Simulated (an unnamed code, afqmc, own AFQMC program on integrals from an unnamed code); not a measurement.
# What PBE and CCSD(T) cost for GeSi2H7O2

GeSi2H7O2 has 12 atoms, and is taken here as neutral and with spin multiplicity 2. A run at the CCSD(T)/def2-TZVPP level (292 basis functions) finished in 10 s in the unnamed code, on one NVIDIA H100 GPU and 1 thread of an AMD EPYC 7R13 (Zen 3).

Neighbour distances: Ge–O 1.77 Å, Si–O 1.66 to 1.67 Å, Ge–H 1.53 Å, Si–H 1.49 to 1.50 Å. Single points, run with the unnamed code. Settings: unrestricted. Hardware for each run: one NVIDIA H100 GPU and 1 thread of an AMD EPYC 7R13 (Zen 3).

| Method | Basis | Energy (hartree) | Correlation energy (hartree) | Wall time | Notes |
| --- | --- | --- | --- | --- | --- |
| PBE | def2-TZVP (226 functions) | −2810.00414 | – | 3.1 s |  |
| r²SCAN | def2-TZVP (226 functions) | −2810.66326 | – | 3.3 s |  |
| B3LYP | def2-TZVP (226 functions) | −2810.89291 | – | 3.4 s |  |
| PBE0 | def2-TZVP (226 functions) | −2810.12164 | – | 2.9 s |  |
| ωB97M-V | def2-TZVP (226 functions) | −2810.57957 | – | 4.6 s |  |
| B2PLYP | def2-TZVP (226 functions) | −2810.04242 | – | 3.5 s | 26 frozen orbitals |
| MP2 | def2-QZVPP (553 functions) | −2808.17536 | −0.88193 | 7.5 s | 26 frozen orbitals |
| CCSD(T) | def2-TZVPP (292 functions) | −2808.12326 | −0.89886 | 10 s | 26 frozen orbitals |

No ratio to PBE/def2-TZVP is drawn for the higher levels, because of different settings or searches for a lower state.

The geometry is the same as above. Single point, computed with afqmc (an in-house AFQMC program). Settings: def2-SVP (131 functions); unrestricted; 31 correlated electrons; integrals made beforehand; AFQMC/CISD (phaseless, with the CISD trial state; statistical error 0.48 millihartree) on one NVIDIA H100 GPU and 2 threads of an AMD EPYC 7R13 (Zen 3). Result: energy −2807.27250 hartree.

The CCSD(T)/def2-TZVPP run was launched with `dft run in.yaml --threads 1 --pin off --events-out ev --progress --plain --max-ram 24576MiB --backend cuda --devices 0, --max-vram 18GiB`.

Times are wall-clock times, each measured once on a host shared with other jobs, which makes it rough. Other jobs may have used the GPU too. The times of the unnamed code are those of a development build of December 2026. Unless noted, its times include a search for a lower state from other starts. The results hold for the settings shown, and need not be converged.
